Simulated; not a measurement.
The cost of calculations on SiH2O2Cl2

SiH2O2Cl2 has 7 atoms, and is taken here as neutral and with spin multiplicity 3, which need not be its ground state. A run at the PBE0-D4/def2-TZVP level (185 basis functions) finished in 43 s, on 4 threads of an Intel Xeon at 2.5 GHz.

Neighbour distances: Si–Cl 2.06 Å, Si–O 1.63 Å, O–H 0.96 Å. Single points, computed with an electronic-structure code. Settings: def2-TZVP (185 functions); unrestricted; no search from other starts. Each one ran with 4 threads of an Intel Xeon at 2.5 GHz.

Method     Energy (hartree)  Wall time  Notes
PBE-D4     −1360.94286       15 s       started from an earlier run
r²SCAN-D4  −1361.44586       40 s       started from an earlier run
PBE0-D4    −1361.01392       43 s

No ratio to PBE-D4 is drawn for r²SCAN-D4 or PBE0-D4, because of different settings or a start from an earlier run.

The PBE0-D4 run was launched with:
    dft run in.yaml --threads 4 --pin off --events-out ev --progress --plain --max-ram 3916MiB

Times are wall-clock times, each measured once on a shared host, where other jobs can slow it. The times of the program are those of a development build of December 2026. The results hold for the settings shown, and need not be converged.
